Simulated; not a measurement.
# The cost of calculations on C2H3SSi

C2H3SSi has 7 atoms, and is taken here with a charge of −1 and with spin multiplicity 1. A run at the CCSD(T)/def2-TZVPPD level (224 basis functions) finished in 1.8 min, on 2 threads of an Arm Neoverse V2. Every run below took under five minutes.

Neighbour distances: C–S 1.65 Å, Si–C 1.75 to 1.89 Å, C–H 1.09 to 1.10 Å. Single points, run with an electronic-structure code. Settings: def2-TZVPPD (224 functions). Each run used 2 threads of an Arm Neoverse V2.

| Method | Energy (hartree) | Correlation energy (hartree) | HOMO–LUMO gap (eV) | Wall time | Notes |
| --- | --- | --- | --- | --- | --- |
| PBE-D4 | −765.30580 | – | – | 3.7 s |  |
| r²SCAN-D4 | −765.61504 | – | – | 6.5 s |  |
| B3LYP-D4 | −765.77023 | – | – | 4.3 s |  |
| PBE0-D4 | −765.36018 | – | 3.19 | 4.4 s |  |
| ωB97M-V | −765.63619 | – | – | 15 s |  |
| CCSD(T) | −764.62226 | −0.69902 | – | 1.8 min | 12 frozen orbitals |

With matching settings and hardware, r²SCAN-D4 took about 1.8 times as long as PBE-D4, ωB97M-V about 4.0 times and CCSD(T) about 29 times.

The CCSD(T) run was launched with `dft run in.yaml --threads 2 --pin off --events-out ev --progress --plain --max-ram 4352MiB`.

Times are wall-clock times, each measured once on a shared host, where other jobs can slow it. The times of the program are those of a development build of December 2026. Unless noted, its times include a search for a lower state from other starts. Results belong to these settings; their convergence is not shown here.
